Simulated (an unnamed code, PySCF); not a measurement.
# C3H7B2F3 at 4 levels of theory: results, times and hardware

C3H7B2F3 (SMILES BCBCC(F)(F)F) has 15 atoms, and is taken here as neutral and with spin multiplicity 1. A run at the CCSD(T)/def2-SVP level (147 basis functions) took 47 s in the unnamed code, on 4 threads of an Arm Neoverse V1.

Neighbour distances include: C–F 1.35 Å, C–C 1.51 Å, B–C 1.56 to 1.58 Å, C–H 1.10 to 1.11 Å. Single points, run with the unnamed code. Hardware for each run: 4 threads of an Arm Neoverse V1.

| Method | Basis | Energy (hartree) | Correlation energy (hartree) | Wall time | Notes |
| --- | --- | --- | --- | --- | --- |
| MP2 | def2-TZVPP (346 functions) | −467.00425 | −1.44055 | 9.0 s | 8 frozen orbitals |
| CCSD(T) | def2-SVP (147 functions) | −466.22236 | −1.21414 | 47 s | 8 frozen orbitals |

No cost ratio is given, since the runs differ in settings.

Another geometry was used too. Neighbour distances include: C–F 1.34 Å, C–C 1.50 Å, B–C 1.56 to 1.57 Å, C–H 1.10 to 1.11 Å. NMR calculation, run with PySCF 2.14.0 (with in-house routines). Settings: pcSseg-1 (171 functions); density fitting; CAM-B3LYP. Result: mean C shielding 103.9 ppm, mean H shielding 26.43 ppm, HOMO–LUMO gap 9.72 eV.

Another geometry was used too. Neighbour distances include: C–F 1.34 to 1.35 Å, C–C 1.51 Å, B–C 1.56 to 1.59 Å, C–H 1.09 Å. Single point, computed with the unnamed code. Settings: def2-SVP (147 functions); no search from other starts. r²SCAN-D4 took 2.1 s on 4 threads of an Arm Neoverse V1. Result: energy −467.16414 hartree.

The CCSD(T)/def2-SVP run was launched with `dft run input.yaml --threads 4 --pin off --max-ram 7830MiB --events-out events.jsonl --progress --plain --runs-dir runs`.

Each time is the wall time of a single run on a host shared with other jobs, which makes it rough. The times of the unnamed code are those of a development build of December 2026. Unless noted, its times include a search for a lower state from other starts. The results hold for the settings shown, and need not be converged.
